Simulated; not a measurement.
# Be5ZnTe6: results and run times by method

The system is a crystal of composition Be5ZnTe6. A run at the r²SCAN level (12 atoms, 8×8×2 k mesh) took 3.4 min, on 4 threads of an Arm Neoverse V2. Every run below took under five minutes.

Cell: 12 atoms, space group P-4m2, edges of 4.057, 4.057 and 17.324 Å, angles of 90°, 23.76 Å³ per atom. Single points with forces and stress, run with an electronic-structure code. Settings: no spin polarisation. Hardware for each run: 4 threads of an Arm Neoverse V2.
- LDA (plane waves to 420 eV with PAW; 8×8×2 mesh; also bands on a path, DOS, populations and fields on a grid): 2.2 min; gap 1.84 eV, pressure −3.5 GPa, largest force 0.197 eV/Å
- PBE (plane waves to 420 eV with PAW; 4×4×1 mesh): 2.8 s; gap 1.93 eV, pressure 0.2 GPa, largest force 0.022 eV/Å
- r²SCAN (plane waves to 500 eV with PAW; 8×8×2 mesh; also bands on a path, DOS, populations and fields on a grid): 3.4 min; gap 2.28 eV, pressure −0.5 GPa, largest force 0.179 eV/Å

No ratio to PBE is drawn for r²SCAN, since the runs differ in settings.

The r²SCAN run was launched with `dft run input.yaml --threads 4 --pin off --max-ram 8192MiB --backend cpu --events-out ev --progress --plain --runs-dir out`.

Times are wall-clock times, each measured once on a host shared with other jobs, which makes it rough. The times of the program are those of a development build of December 2026. Gaps are read on the k mesh, which can miss the band edges. The results hold for the settings shown, and need not be converged.
